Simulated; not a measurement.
# What PBE and CCSDT(Q) cost for GaBHS

GaBHS has 4 atoms, and is taken here with a charge of +1 and with spin multiplicity 3, which need not be its ground state. A run at the CCSDT(Q)/cc-pVDZ level (64 basis functions) needed 2.2 min, on 1 thread of an AMD EPYC 7B13 (Zen 3).

Neighbour distances: Ga–S 2.36 Å, Ga–B 2.36 Å, B–S 1.70 Å, Ga–H 1.60 Å. Single points, run with an electronic-structure code. Settings: cc-pVDZ (64 functions); unrestricted. Hardware for each run: 1 thread of an AMD EPYC 7B13 (Zen 3).

| Method | Energy (hartree) | Correlation energy (hartree) | Wall time | Notes |
| --- | --- | --- | --- | --- |
| PBE | −2347.55505 | – | 6.5 s |  |
| r²SCAN | −2348.00383 | – | 10 s |  |
| HF | −2345.65250 | – | 3.4 s |  |
| B3LYP | −2348.12248 | – | 4.8 s |  |
| PBE0 | −2347.62785 | – | 6.0 s |  |
| ωB97M-V | −2347.91692 | – | 19 s |  |
| B2PLYP | −2347.47292 | – | 4.8 s | 20 frozen orbitals |
| MP2 | −2345.87440 | −0.22189 | 10 s | 20 frozen orbitals; also forces |
| RPA@PBE | −2346.02931 | −0.42169 | 10 s | 20 frozen orbitals |
| CCSD(T) | −2345.91620 | −0.26371 | 18 s | 20 frozen orbitals |
| CCSDT(Q) | −2345.91892 | −0.26641 | 2.2 min | 20 frozen orbitals |

No ratio to PBE is drawn for the higher levels, because of different settings or searches for a lower state. CCSDT(Q) lies 2.72 millihartree below CCSD(T).

The CCSDT(Q) run was launched with `dft run in.yaml --threads 1 --pin off --events-out ev --progress --plain --max-ram 2393MiB`.

Times are wall-clock times, each measured once on a shared host, where other jobs can slow it. The program was a development build of December 2026, and later builds may differ in speed. Unless noted, its times include a search for a lower state from other starts. The results hold for the settings shown, and need not be converged.
